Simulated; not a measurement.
C2HFMgO at 2 levels of theory: results, times and hardware

C2HFMgO (SMILES OC#[C][Mg][F]) has 6 atoms, and is taken here as neutral and with spin multiplicity 1. A run at the r²SCAN-D4/def2-SVP level (79 basis functions) finished in 1.9 s, on 2 threads of an Intel Xeon at 2.5 GHz (Skylake/Cascade Lake). Every run below took under ten seconds.

Neighbour distances include: Mg–F 1.70 Å, Mg–C 1.99 Å, C–O 1.30 Å, C–C 1.20 Å. Single points, computed with an electronic-structure code. Each one ran with 2 threads of an Intel Xeon at 2.5 GHz (Skylake/Cascade Lake).

Method     Basis                    Energy (hartree)  Wall time  Notes
r²SCAN-D4  def2-SVP (79 functions)  −451.52969        1.9 s      no search from other starts
HF         STO-3G (30 functions)    −444.33212        0.37 s

No cost ratio is given, since the runs differ in settings.

The r²SCAN-D4/def2-SVP run was launched with:
    dft run input.yaml --threads 2 --pin off --max-ram 4350MiB --events-out events.jsonl --progress --plain --runs-dir runs

Each time is the wall time of a single run on a host shared with other jobs, which makes it rough. The program was a development build of December 2026, and later builds may differ in speed. Unless noted, its times include a search for a lower state from other starts. The results hold for the settings shown, and need not be converged.
